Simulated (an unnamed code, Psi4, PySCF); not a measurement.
What PBE and CCSDT(Q) cost for CH3Cl

CH3Cl has 5 atoms, and is taken here as neutral and with spin multiplicity 1. A run at the CCSDT(Q)/cc-pV(T+d)Z level (111 basis functions) took 8.0 s in the unnamed code, on one NVIDIA H100 GPU and 5 threads of an AMD EPYC 7R13 (Zen 3).

Neighbour distances: C–Cl 1.78 Å, C–H 1.09 Å. Single points, computed with the unnamed code.

Method    Basis                        Energy (hartree)  Correlation energy (hartree)  HOMO–LUMO gap (eV)  Wall time  Hardware                                            Notes
PBE       cc-pV(Q+d)Z (209 functions)  −499.90418        –                             6.52                3.2 s      1 × NVIDIA H100 + 5 threads, AMD EPYC 7R13 (Zen 3)
B97M-V    cc-pV(Q+d)Z (209 functions)  −500.03293        –                             –                   2.5 s      1 × NVIDIA H100 + 5 threads, AMD EPYC 7R13 (Zen 3)
r²SCAN    cc-pV(Q+d)Z (209 functions)  −500.09337        –                             –                   4.0 s      1 × NVIDIA H100 + 5 threads, AMD EPYC 7R13 (Zen 3)
HF        cc-pV(Q+d)Z (209 functions)  −499.15504        –                             –                   2.8 s      1 thread, AMD EPYC 7R13 (Zen 3)                     unrestricted
B3LYP     cc-pV(Q+d)Z (209 functions)  −500.17262        –                             –                   2.8 s      1 × NVIDIA H100 + 5 threads, AMD EPYC 7R13 (Zen 3)
PBE0      cc-pV(Q+d)Z (209 functions)  −499.94964        –                             8.92                4.3 s      1 × NVIDIA H100 + 5 threads, AMD EPYC 7R13 (Zen 3)
ωB97M-V   cc-pV(Q+d)Z (209 functions)  −500.10029        –                             12.72               3.4 s      1 × NVIDIA H100 + 5 threads, AMD EPYC 7R13 (Zen 3)
PBE-QIDH  cc-pV(Q+d)Z (209 functions)  −499.87249        –                             –                   2.8 s      1 × NVIDIA H100 + 5 threads, AMD EPYC 7R13 (Zen 3)  6 frozen orbitals
RPA@PBE   cc-pV(Q+d)Z (209 functions)  −499.82842        −0.69270                      –                   3.8 s      1 × NVIDIA H100 + 5 threads, AMD EPYC 7R13 (Zen 3)  6 frozen orbitals
CCSD(T)   cc-pV(Q+d)Z (209 functions)  −499.60468        −0.44963                      –                   5.5 s      1 × NVIDIA H100 + 5 threads, AMD EPYC 7R13 (Zen 3)  6 frozen orbitals
BCCD(T)   cc-pV(Q+d)Z (209 functions)  −499.60475        −0.44970                      –                   2.5 s      1 × NVIDIA H100 + 5 threads, AMD EPYC 7R13 (Zen 3)  6 frozen orbitals
CCSDT(Q)  cc-pV(T+d)Z (111 functions)  −499.56978        −0.42118                      –                   8.0 s      1 × NVIDIA H100 + 5 threads, AMD EPYC 7R13 (Zen 3)  6 frozen orbitals
CCSDTQ    cc-pV(D+d)Z (52 functions)   −499.44763        −0.32809                      –                   14 s       1 × NVIDIA H100 + 5 threads, AMD EPYC 7R13 (Zen 3)  6 frozen orbitals
full CI   STO-3G (17 functions)        −493.80787        –                             –                   0.40 s     1 thread, AMD EPYC 7R13 (Zen 3)                     6 frozen orbitals

No ratio to PBE/cc-pV(Q+d)Z is drawn for the higher levels, because of different hardware or settings or a GPU on a shared host.

Neighbour distances at the start: C–Cl 1.77 Å, C–H 1.09 Å. Geometry optimisations, run with the unnamed code.

Method     Basis                        Energy (hartree)  Correlation energy (hartree)  Dipole (D)  Wall time  Hardware                                                 Notes
PBE-D4     def2-TZVPP (115 functions)   −499.89286        –                             1.85        15 s       2 threads, Intel Xeon at 2.5 GHz (Skylake/Cascade Lake)
r²SCAN-D4  def2-TZVPP (115 functions)   −500.08034        –                             1.95        21 s       2 threads, Intel Xeon at 2.5 GHz (Skylake/Cascade Lake)
B3LYP-D4   def2-TZVPP (115 functions)   −500.16180        –                             1.93        18 s       2 threads, Intel Xeon at 2.5 GHz (Skylake/Cascade Lake)
B2PLYP     def2-TZVPP (115 functions)   −499.96818        –                             –           40 s       2 threads, Intel Xeon at 2.5 GHz (Skylake/Cascade Lake)  6 frozen orbitals
MP2        def2-TZVPP (115 functions)   −499.51405        −0.37294                      –           30 s       2 threads, Intel Xeon at 2.5 GHz (Skylake/Cascade Lake)  6 frozen orbitals
CCSD(T)    cc-pV(T+d)Z (111 functions)  −499.56849        −0.41978                      –           35 s       4 threads, Arm Neoverse V2                               6 frozen orbitals

No ratio to PBE-D4/def2-TZVPP is drawn for the higher levels, because of different hardware or settings or possibly different numbers of steps.

Neighbour distances: C–Cl 1.77 Å, C–H 1.09 Å. Single points, run with Psi4 1.11. Settings: def2-TZVPP (115 functions).

Method      Energy (hartree)  Correlation energy (hartree)  HOMO–LUMO gap (eV)  Dipole (D)  Notes
PBE         −499.89082        –                             6.75                1.82
r²SCAN      −500.07981        –                             7.47                1.92
HF          −499.14095        –                             15.70               2.08        also forces
ωB97M-V     −500.08595        –                             13.43               1.88
DSD-PBEP86  −499.74558        –                             –                   –           6 frozen orbitals; density fitting for correlation
MP2         −499.51401        −0.37306                      –                   –           6 frozen orbitals
MP3         −499.54443        −0.40348                      –                   –           6 frozen orbitals
CCSD(T)     −499.56055        −0.41960                      –                   –           6 frozen orbitals

No ratio to PBE is drawn for the higher levels, since the runs differ in hardware or settings. MP2 gives 89 % of the correlation energy of CCSD(T).

Another geometry was used too. Neighbour distances: C–Cl 1.78 Å, C–H 1.10 Å. Single points, computed with PySCF 2.14.0 (with in-house routines).

Method         Basis                        Energy (hartree)  Correlation energy (hartree)  HOMO–LUMO gap (eV)  Dipole (D)  Notes
PBE-D3(BJ)     def2-TZVP (86 functions)     −499.89198        –                             6.72                1.83        density fitting
r²SCAN-D3(BJ)  def2-TZVP (86 functions)     −500.07901        –                             7.44                1.93        density fitting
HF             def2-TZVP (86 functions)     −499.13917        –                             15.69               2.08        density fitting
HSE06          def2-TZVP (86 functions)     −499.95632        –                             8.44                1.91        density fitting
MP2            ma-def2-TZVP (94 functions)  −499.50216        −0.36233                      –                   –           6 frozen orbitals
CCSD(T)        ma-def2-TZVP (94 functions)  −499.55012        −0.41029                      –                   –           6 frozen orbitals

No ratio to PBE-D3(BJ)/def2-TZVP is drawn for the higher levels, because of different hardware or settings or a very short run. MP2/ma-def2-TZVP gives 88 % of the correlation energy of CCSD(T)/ma-def2-TZVP.

The CCSDT(Q)/cc-pV(T+d)Z run was launched with:
    dft run in.yaml --threads 5 --pin off --events-out ev --progress --plain --max-ram 130560MiB --backend cuda --devices 0, --max-vram 75GiB

Each time is the wall time of a single run on a shared host, where other jobs can slow it. The times of the unnamed code are those of a development build of December 2026. Unless noted, its times include a search for a lower state from other starts. The results hold for the settings shown, and need not be converged.
